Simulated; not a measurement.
# How long does CCSD(T) take for LiH2Te?

LiH2Te (SMILES [Li+].[TeH2]) has 4 atoms, and is taken here with a charge of +1 and with spin multiplicity 1. A run at the CCSD(T)/def2-TZVPPD level (115 basis functions) needed 5.5 s, on 2 threads of an Intel Xeon Platinum 8488C (Sapphire Rapids). Every run below took under ten seconds.

Neighbour distances: Te–H 1.66 Å. No bond of normal length joins Li and H2Te, which come within 4.08 Å. Single points, computed with an electronic-structure code. Settings: def2-TZVPPD (115 functions); core potential. Hardware for each run: 2 threads of an Intel Xeon Platinum 8488C (Sapphire Rapids).

| Method | Energy (hartree) | Correlation energy (hartree) | HOMO–LUMO gap (eV) | Wall time | Notes |
| --- | --- | --- | --- | --- | --- |
| PBE-D4 | −276.47745 | – | – | 0.70 s |  |
| r²SCAN-D4 | −276.61269 | – | – | 1.2 s |  |
| B3LYP-D4 | −276.61495 | – | – | 0.95 s |  |
| PBE0-D4 | −276.50184 | – | 4.33 | 0.90 s |  |
| ωB97M-V | −276.46593 | – | – | 2.8 s |  |
| CCSD(T) | −275.91953 | −0.51273 | – | 5.5 s | 4 frozen orbitals |

At the same numerical settings on the same kind of machine, ωB97M-V took about 2.3 times as long as r²SCAN-D4, and CCSD(T) about 4.6 times. No ratio to r²SCAN-D4 is drawn for B3LYP-D4 or PBE0-D4, because of a very short run.

The CCSD(T) run was launched with `dft run in.yaml --threads 2 --pin off --events-out ev --progress --plain --max-ram 5222MiB`.

Each time is the wall time of a single run on a host shared with other jobs, which makes it rough. The program was a development build of December 2026, and later builds may differ in speed. Unless noted, its times include a search for a lower state from other starts. Results belong to these settings; their convergence is not shown here.
